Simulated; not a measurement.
# C6H14CdO2 at 11 levels of theory: results, times and hardware

C6H14CdO2 (SMILES CC(C)[O][Cd][O]C(C)C) has 23 atoms, and is taken here as neutral and with spin multiplicity 1. A run at the CCSD(T)/def2-TZVPP level (500 basis functions) took 1.8 min, on one NVIDIA H100 GPU and 4 threads of an AMD EPYC 7R13 (Zen 3). Every run below took under five minutes.

Neighbour distances: Cd–O 1.97 Å, C–O 1.40 Å, C–C 1.52 Å, C–H 1.09 to 1.10 Å. Single points, computed with an electronic-structure code. Settings: core potential. Each one ran with one NVIDIA H100 GPU and 4 threads of an AMD EPYC 7R13 (Zen 3).

| Method | Basis | Energy (hartree) | Correlation energy (hartree) | HOMO–LUMO gap (eV) | Dipole (D) | Wall time | Notes |
| --- | --- | --- | --- | --- | --- | --- | --- |
| LDA | def2-TZVPP (500 functions) | −551.83745 | – | 3.69 | – | 2.1 s |  |
| revPBE-D4 | def2-TZVPP (500 functions) | −555.42422 | – | 3.80 | – | 2.2 s |  |
| B97M-V | def2-TZVPP (500 functions) | −555.40277 | – | 4.21 | – | 4.5 s |  |
| r²SCAN-D4 | def2-TZVPP (500 functions) | −555.28516 | – | 4.24 | 1.48 | 3.2 s | also forces |
| HSE06-D4 | def2-TZVPP (500 functions) | −554.96950 | – | 5.37 | – | 4.5 s |  |
| PBE0-D4 | def2-TZVPP (500 functions) | −554.99339 | – | 6.14 | – | 2.8 s |  |
| ωB97X-V | def2-TZVPP (500 functions) | −555.29877 | – | 10.55 | – | 3.5 s |  |
| PBE-QIDH | def2-TZVPP (500 functions) | −554.88298 | – | – | – | 3.4 s | 8 frozen orbitals |
| MP2 | def2-QZVPP (964 functions) | −554.55635 | −2.44236 | – | – | 8.5 s | 8 frozen orbitals |
| RPA@PBE | def2-TZVPP (500 functions) | −555.42961 | −3.45681 | – | – | 4.4 s | 8 frozen orbitals |
| CCSD(T) | def2-TZVPP (500 functions) | −554.46192 | −2.37041 | – | – | 1.8 min | 8 frozen orbitals |

No ratio to LDA/def2-TZVPP is drawn for the higher levels, because of different settings or a GPU on a shared host.

The CCSD(T)/def2-TZVPP run was launched with `dft run in.yaml --threads 4 --pin off --events-out ev --progress --plain --max-ram 46080MiB --backend cuda --devices 0, --max-vram 37GiB`.

Each time is the wall time of a single run on a host shared with other jobs, which makes it rough. Other jobs may have used the GPU too. The times of the program are those of a development build of December 2026. Unless noted, its times include a search for a lower state from other starts. Results belong to these settings; their convergence is not shown here.
